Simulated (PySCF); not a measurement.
# How long does PBE0 take for C5H8O?

C5H8O (SMILES COC1C2CC21) has 14 atoms, and is taken here as neutral and with spin multiplicity 1. An NMR calculation at the PBE0/pcSseg-1 level (142 basis functions) needed 17 s in PySCF, on 1 thread of an Arm Neoverse V1. Every run below took under a minute.

Neighbour distances: C–O 1.39 to 1.41 Å, C–C 1.49 to 1.50 Å, C–H 1.07 to 1.10 Å. NMR calculations, run with PySCF 2.14.0 (with in-house routines). Settings: pcSseg-1 (142 functions); density fitting. Each run used 1 thread of an Arm Neoverse V1.
- B97-D: 23 s; mean C shielding 144.0 ppm, mean H shielding 29.19 ppm, HOMO–LUMO gap 6.79 eV
- PBE0 (also field gradients and fields on a grid): 17 s; mean C shielding 149.6 ppm, mean H shielding 29.10 ppm, HOMO–LUMO gap 8.97 eV

No cost ratio is given, since the runs differ in settings.

Times are wall-clock times, each measured once on a shared host, where other jobs can slow it. The results hold for the settings shown, and need not be converged.
